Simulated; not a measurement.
# The cost of calculations on C3H11GaOSi

C3H11GaOSi (SMILES CO[CH2][Ga]([CH3])[SiH3]) has 17 atoms, and is taken here as neutral and with spin multiplicity 1. A run at the CCSD(T)/def2-SVP level (161 basis functions) needed 34 s, on 2 threads of an AMD EPYC 9R45 (Zen 5). Every run below took under a minute.

Neighbour distances include: Ga–Si 2.42 Å, Ga–C 1.97 to 2.00 Å, C–O 1.39 to 1.41 Å, Si–H 1.50 Å. Single points, run with an electronic-structure code. Hardware for each run: 2 threads of an AMD EPYC 9R45 (Zen 5).

| Method | Basis | Energy (hartree) | Correlation energy (hartree) | Wall time | Notes |
| --- | --- | --- | --- | --- | --- |
| MP2 | def2-TZVPP (368 functions) | −2408.23045 | −1.12774 | 9.9 s | 18 frozen orbitals |
| CCSD(T) | def2-SVP (161 functions) | −2407.56007 | −1.03000 | 34 s | 18 frozen orbitals |

No cost ratio is given, since the runs differ in settings.

Another geometry was used too. Neighbour distances include: Ga–Si 2.44 Å, Ga–C 2.05 to 2.10 Å, C–O 1.39 to 1.44 Å, Si–H 1.47 to 1.48 Å. Single point, computed with an electronic-structure code. Settings: def2-SVP (161 functions); no search from other starts. r²SCAN-D4 took 1.9 s on 2 threads of an AMD EPYC 9R45 (Zen 5). Result: energy −2409.83675 hartree, HOMO–LUMO gap 3.09 eV.

The CCSD(T)/def2-SVP run was launched with `dft run input.yaml --threads 2 --pin off --max-ram 5220MiB --events-out events.jsonl --progress --plain --runs-dir runs`.

Times are wall-clock times, each measured once on a host shared with other jobs, which makes it rough. The times of the program are those of a development build of December 2026. Unless noted, its times include a search for a lower state from other starts. The results hold for the settings shown, and need not be converged.
